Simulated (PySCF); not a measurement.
C7H10N2: results and run times by method

C7H10N2 (SMILES CN(C)c1cccnc1) has 19 atoms, and is taken here as neutral and with spin multiplicity 1. A run at the PBE0/def2-SVPD level (260 basis functions) took 25 s in PySCF, on 1 thread of an Arm Neoverse V2. Every run below took under a minute.

Neighbour distances: C–N 1.32 to 1.44 Å, C–C 1.39 to 1.42 Å, C–H 1.09 to 1.11 Å. NMR calculation with field gradients, computed with PySCF 2.14.0 (with in-house routines). Settings: pcSseg-1 (203 functions); density fitting; continuum solvent, chloroform. WP04 took 33 s on 1 thread of an Arm Neoverse V2. Result: mean C shielding 63.6 ppm, mean H shielding 26.90 ppm, HOMO–LUMO gap 4.33 eV.

The geometry is the same as above. Single point, run with PySCF 2.14.0 (with in-house routines). Settings: def2-SVPD (260 functions); density fitting; continuum solvent, chloroform. PBE0 took 25 s on 1 thread of an Arm Neoverse V2. Result: energy −381.55391 hartree, HOMO–LUMO gap 5.15 eV, dipole 4.91 D.

Each time is the wall time of a single run on a shared host, where other jobs can slow it. Results belong to these settings; their convergence is not shown here.
